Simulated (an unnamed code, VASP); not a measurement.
CdPb2As2 at 2 levels of theory: results, times and hardware

The system is a crystal of composition CdPb2As2. A relaxation of cell and atoms at the r²SCAN+rVV10 level (5 atoms, 8×8×8 k mesh) needed 3.7 min in the unnamed code, on 2 threads of an Arm Neoverse V1.

Starting cell: 5 atoms, space group I4/mmm, edges of 9.417 Å, angles of 157.1°, 157.1° and 32.6°, 25.31 Å³ per atom. Relaxation of cell and atoms, computed with the unnamed code. Further output: fields on a grid. Settings: plane waves to 500 eV with PAW; an 8×8×8 k mesh; no spin polarisation. r²SCAN+rVV10 took 3.7 min on 2 threads of an Arm Neoverse V1. Result: relaxed volume 25.73 Å³/atom, no gap.

The cell is the same as at the start above. Single point with forces and stress, run with VASP 6.6.1. Settings: plane waves to 500 eV with PAW (As, Cd, Pb_d); a 6×6×6 k mesh; no spin polarisation; PBEsol, with 1 MPI rank on an Intel Xeon. Result: no gap, pressure 0.1 GPa.

The r²SCAN+rVV10 run was launched with:
    dft run input.yaml --threads 2 --pin off --max-ram 2211MiB --backend cpu --events-out ev --progress --plain --runs-dir out

Each time is the wall time of a single run on a host shared with other jobs, which makes it rough. The times of the unnamed code are those of a development build of December 2026. The results hold for the settings shown, and need not be converged.
